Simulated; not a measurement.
# How long does CCSD(T) take for C5H6BrNO?

C5H6BrNO (SMILES N#CC1CC(Br)CO1) has 14 atoms, and is taken here as neutral and with spin multiplicity 1. A run at the CCSD(T)/def2-SVP level (160 basis functions) took 3.0 min, on 2 threads of an Intel Xeon at 2.5 GHz (Skylake/Cascade Lake). Every run below took under five minutes.

Neighbour distances include: C–Br 1.97 Å, C–O 1.42 Å, C–N 1.16 Å, C–C 1.47 to 1.55 Å. Single points, computed with an electronic-structure code. Each run used 2 threads of an Intel Xeon at 2.5 GHz (Skylake/Cascade Lake).
- MP2 (def2-TZVPP, 349 functions; 16 frozen orbitals): 50 s; energy −2896.16815 hartree, correlation energy −1.51057 hartree
- CCSD(T) (def2-SVP, 160 functions; 16 frozen orbitals): 3.0 min; energy −2895.29757 hartree, correlation energy −1.32524 hartree

No cost ratio is given, since the runs differ in settings.

Another geometry was used too. Neighbour distances include: C–Br 1.95 Å, C–O 1.41 to 1.42 Å, C–N 1.14 Å, C–C 1.46 to 1.55 Å. Single point, run with an electronic-structure code. Settings: def2-SVP (160 functions); no search from other starts. r²SCAN-D4 took 7.2 s on 2 threads of an Intel Xeon at 2.5 GHz (Skylake/Cascade Lake). Result: energy −2897.49464 hartree, HOMO–LUMO gap 5.85 eV.

The CCSD(T)/def2-SVP run was launched with `dft run input.yaml --threads 2 --pin off --max-ram 5220MiB --events-out events.jsonl --progress --plain --runs-dir runs`.

Each time is the wall time of a single run on a shared host, where other jobs can slow it. The program was a development build of December 2026, and later builds may differ in speed. Unless noted, its times include a search for a lower state from other starts. Results belong to these settings; their convergence is not shown here.
